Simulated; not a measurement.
# Timings for LiTi7O16: PBE, HSE06 and more

The system is a supercell of composition LiTi7O16 with a charge of −3 per cell. A run at the HSE06 level (24 atoms, 1×1×1 shifted k mesh) finished in 10 s, on 8 threads of an Intel Xeon Platinum 8488C (Sapphire Rapids), building on an earlier run.

Cell: 24 atoms, edges of 7.597, 7.597 and 5.545 Å, angles of 110°, 110° and 90°, 11.67 Å³ per atom. Single points with forces, computed with an electronic-structure code. Settings: a 1×1×1 shifted k mesh; no spin polarisation. Hardware for each run: 8 threads of an Intel Xeon Platinum 8488C (Sapphire Rapids).
- PBE (plane waves to 550 eV with PAW (an earlier set)): 2.2 s; gap 2.84 eV, largest force 0.031 eV/Å
- r²SCAN (plane waves to 500 eV with PAW (an earlier set)): 2.6 s; gap 3.19 eV, largest force 0.257 eV/Å
- HSE06 (plane waves to 420 eV with PAW (an earlier set); started from an earlier run; also populations and analysis of states): 10 s; gap 4.41 eV, largest force 0.652 eV/Å

No ratio to PBE is drawn for r²SCAN or HSE06, since the runs differ in settings.

The HSE06 run was launched with `dft run input.yaml --threads 8 --pin off --max-ram 19783MiB --backend cpu --events-out ev --progress --plain --runs-dir out`.

Each time is the wall time of a single run on a host shared with other jobs, which makes it rough. The program was a development build of December 2026, and later builds may differ in speed. Gaps lie between the cell's highest filled and lowest empty level on the k mesh. The 1×1×1 mesh is coarse, and a denser one would cost more. Results belong to these settings; their convergence is not shown here.
